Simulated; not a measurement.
# What PBE and CCSDT(Q) cost for TiSiH2

TiSiH2 has 4 atoms, and is taken here as neutral and with spin multiplicity 3, which need not be its ground state. A run at the CCSDT(Q)/def2-SVP level (59 basis functions) finished in 4.8 min, on 1 thread of an Arm Neoverse V2. Every run below took under ten minutes.

Neighbour distances: Ti–Si 2.52 Å, Si–H 1.50 Å. Single points, run with an electronic-structure code. Settings: def2-SVP (59 functions). Each run used 1 thread of an Arm Neoverse V2.

| Method | Energy (hartree) | Correlation energy (hartree) | Wall time | Notes |
| --- | --- | --- | --- | --- |
| PBE | −1139.43411 | – | 80 s | unrestricted |
| r²SCAN | −1139.76159 | – | 3.8 min | unrestricted |
| HF | −1138.25626 | – | 22 s | unrestricted |
| B3LYP | −1139.85297 | – | 73 s | unrestricted |
| PBE0 | −1139.49287 | – | 89 s | unrestricted |
| ωB97M-V | −1139.72273 | – | 5.8 min | unrestricted |
| B2PLYP | −1139.42271 | – | 1.9 min | 14 frozen orbitals; unrestricted |
| RPA@PBE | −1138.51765 | −0.33327 | 1.7 min | 14 frozen orbitals; unrestricted |
| SC-NEVPT2(10,10) | −1138.37132 | – | 2.6 min | frozen core; restricted open-shell |
| CCSD(T) | −1138.40614 | −0.14988 | 99 s | 14 frozen orbitals; unrestricted |
| CCSDT(Q) | −1138.40917 | −0.15291 | 4.8 min | 14 frozen orbitals; unrestricted |

No ratio to PBE is drawn for the higher levels, because of different settings or searches for a lower state. ⟨S²⟩ of the unrestricted determinant reaches 2.98, against 2.00 for a pure spin state. CCSDT(Q) lies 3.03 millihartree below CCSD(T). The T1 diagnostic reaches 0.061, so coupled cluster is less dependable here than usual.

The CCSDT(Q) run was launched with `dft run in.yaml --threads 1 --pin off --events-out ev --progress --plain --max-ram 2393MiB`.

Each time is the wall time of a single run on a host shared with other jobs, which makes it rough. The program was a development build of December 2026, and later builds may differ in speed. Unless noted, its times include a search for a lower state from other starts. Results belong to these settings; their convergence is not shown here.
